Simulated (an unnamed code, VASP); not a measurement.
# How long does HSE06 take for GdN?

The system is a crystal of composition GdN. A run at the HSE06 level (4 atoms, 8×8×4 k mesh) took 3.0 min in the unnamed code, on 2 threads of an Arm Neoverse V2, building on an earlier run.

Cell: 4 atoms, space group P6_3/mmc, edges of 3.476, 3.476 and 6.115 Å, angles of 90°, 90° and 120°, 16.00 Å³ per atom. Single points with forces, stress and populations, run with the unnamed code. Settings: plane waves to 420 eV with PAW. Each one ran with 2 threads of an Arm Neoverse V2.

| Method | k mesh | Gap (eV) | Pressure (GPa) | Net moment (μB) | Wall time | Notes |
| --- | --- | --- | --- | --- | --- | --- |
| PBE+U | 10×10×6 | none | −2.4 | – | 28 s | U = 6 eV on Gd; no spin polarisation |
| HSE06 | 8×8×4 | 0.24 | −2.9 | 14.00 | 3.0 min | spin-polarised; started from an earlier run; also fields on a grid |

No cost ratio is given, since the runs differ in settings.

Another cell: 4 atoms, space group P6_3/mmc, edges of 3.729, 3.729 and 5.197 Å, angles of 90°, 90° and 120°, 15.65 Å³ per atom. Single point with forces, stress and populations, computed with VASP 6.6.1. Settings: plane waves to 520 eV with PAW (Gd, N); a 6×6×4 k mesh; spin-polarised; r²SCAN+U (U = 2.5 eV on Gd). Result: gap 0.13 eV, pressure 2.4 GPa.

r²SCAN+U includes a first step with PBE.

The HSE06 run was launched with `dft run input.yaml --threads 2 --pin off --max-ram 2662MiB --backend cpu --events-out ev --progress --plain --runs-dir out`.

Times are wall-clock times, each measured once on a shared host, where other jobs can slow it. The unnamed code was a development build of December 2026, and later builds may differ in speed. With spin, its times can include a search for a lower state. Gaps are read on the k mesh, which can miss the band edges. The results hold for the settings shown, and need not be converged.
